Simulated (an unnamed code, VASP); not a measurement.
What PBE and r²SCAN cost for Be3N2

The system is a crystal of composition Be3N2. A relaxation of cell and atoms at the r²SCAN+rVV10 level (10 atoms, 6×6×8 k mesh) finished in 28 min in VASP, with 1 MPI rank on an Intel Xeon.

Starting cell: 10 atoms, space group P4/mbm, edges of 5.046, 5.046 and 2.588 Å, angles of 90°, 6.59 Å³ per atom. Relaxation of cell and atoms, computed with VASP 6.6.1. Settings: plane waves to 660 eV with PAW (Be, N); a 6×6×8 k mesh; no spin polarisation. r²SCAN+rVV10 took 28 min with 1 MPI rank on an Intel Xeon. Result: relaxed volume 6.71 Å³/atom, no gap.

The time of r²SCAN+rVV10 includes a first relaxation with PBE, which took 3.9 min.

Starting cell: 10 atoms, space group P4/mbm, edges of 5.283, 5.283 and 2.654 Å, angles of 90°, 7.41 Å³ per atom. Relaxation of cell and atoms, computed with the unnamed code. Settings: plane waves to 420 eV with PAW; a 4×4×6 k mesh; no spin polarisation; PBE. Result: relaxed volume 6.78 Å³/atom, no gap.

Each step of the r²SCAN+rVV10 run was launched with:
    mpirun -np 1 vasp_std > vasp.out

Times are wall-clock times, each measured once on a shared host, where other jobs can slow it. The results hold for the settings shown, and need not be converged.
